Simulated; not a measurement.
# AlSi2H5F2: results and run times by method

AlSi2H5F2 (SMILES F[SiH2][Al]([F])[SiH3]) has 10 atoms, and is taken here as neutral and with spin multiplicity 1. A geometry optimisation at the PBE0/def2-SVP level (107 basis functions) finished in 51 s, on 2 threads of an Arm Neoverse V1. Every run below took under a minute.

Neighbour distances: Al–Si 2.43 to 2.44 Å, Si–F 1.63 Å, Al–F 1.66 Å, Si–H 1.48 Å. Single points, computed with an electronic-structure code. Hardware for each run: 1 thread of an AMD EPYC 9R45 (Zen 5).

| Method | Basis | Energy (hartree) | HOMO–LUMO gap (eV) | Wall time | Notes |
| --- | --- | --- | --- | --- | --- |
| r²SCAN-D4 | def2-SVP (107 functions) | −1023.62651 | 3.87 | 1.2 s | no search from other starts |
| HF | STO-3G (42 functions) | −1009.26744 | – | 0.16 s |  |

No ratio is drawn from the two times, since the runs differ in settings.

Neighbour distances at the start: Al–Si 2.36 to 2.37 Å, Si–F 1.62 Å, Al–F 1.78 Å, Si–H 1.43 to 1.48 Å. Geometry optimisation, computed with an electronic-structure code. Settings: def2-SVP (107 functions). PBE0 took 51 s on 2 threads of an Arm Neoverse V1. Result: energy −1023.24563 hartree, dipole 0.33 D.

The PBE0/def2-SVP run was launched with `dft run input.yaml --threads 2 --pin off --max-ram 3072MiB --backend cpu --events-out ev --progress --plain --runs-dir out`.

Times are wall-clock times, each measured once on a shared host, where other jobs can slow it. The times of the program are those of a development build of December 2026. Unless noted, its times include a search for a lower state from other starts. The results hold for the settings shown, and need not be converged.
